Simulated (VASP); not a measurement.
# What PBE and r²SCAN cost for K3RuO3

The system is a crystal of composition K3RuO3. A run at the r²SCAN level (7 atoms, 8×8×4 k mesh) needed 38 min in VASP, with 1 MPI rank on an Intel Xeon.

Cell: 7 atoms, space group P4/mmm, edges of 3.905, 3.905 and 9.927 Å, angles of 90°, 21.63 Å³ per atom. Single points with forces and stress, computed with VASP 6.6.1. Settings: an 8×8×4 k mesh; no spin polarisation.

| Method | Basis | Gap (eV) | Pressure (GPa) | Largest force (eV/Å) | Wall time | Hardware | Notes |
| --- | --- | --- | --- | --- | --- | --- | --- |
| PBE | PAW (K_sv, O, Ru_pv), 600 eV | none | 0.0 | 0.013 | 16 min | 1 MPI rank, AMD EPYC (Zen 5) |  |
| r²SCAN | PAW (K_sv, O, Ru_pv), 660 eV | none | −1.7 | 0.227 | 38 min | 1 MPI rank, Intel Xeon | also fields on a grid |

No ratio is drawn from the two times, since the runs differ in hardware and settings. The time of r²SCAN includes a first step with PBE, which took 18 min.

Each step of the r²SCAN run was launched with `mpirun -np 1 vasp_std > vasp.out`.

Each time is the wall time of a single run on a host shared with other jobs, which makes it rough. Results belong to these settings; their convergence is not shown here.
